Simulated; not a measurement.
# Timings for CH3BGe: PBE, CCSD(T) and more

CH3BGe has 6 atoms, and is taken here as neutral and with spin multiplicity 1. A run at the CCSD(T)/def2-TZVPP level (152 basis functions) took 23 s, on 2 threads of an Arm Neoverse V1.

Neighbour distances: Ge–C 1.80 Å, B–C 1.48 Å, Ge–H 1.52 to 1.53 Å, C–H 1.08 Å. Single points, computed with an electronic-structure code. Settings: def2-TZVPP (152 functions). Each run used 2 threads of an Arm Neoverse V1.

| Method | Energy (hartree) | Correlation energy (hartree) | HOMO–LUMO gap (eV) | Wall time | Notes |
| --- | --- | --- | --- | --- | --- |
| PBE-D4 | −2141.20720 | – | – | 2.0 s |  |
| r²SCAN-D4 | −2141.56224 | – | – | 3.9 s |  |
| B3LYP-D4 | −2141.67896 | – | – | 1.9 s |  |
| PBE0-D4 | −2141.26870 | – | 2.88 | 1.9 s |  |
| ωB97M-V | −2141.46954 | – | – | 6.5 s |  |
| CCSD(T) | −2140.06595 | −0.53837 | – | 23 s | 11 frozen orbitals |

With matching settings and hardware, r²SCAN-D4 took about 2.0 times as long as PBE-D4, ωB97M-V about 3.3 times and CCSD(T) about 11 times.

The CCSD(T) run was launched with `dft run in.yaml --threads 2 --pin off --events-out ev --progress --plain --max-ram 4352MiB`.

Times are wall-clock times, each measured once on a shared host, where other jobs can slow it. The program was a development build of December 2026, and later builds may differ in speed. Unless noted, its times include a search for a lower state from other starts. Results belong to these settings; their convergence is not shown here.
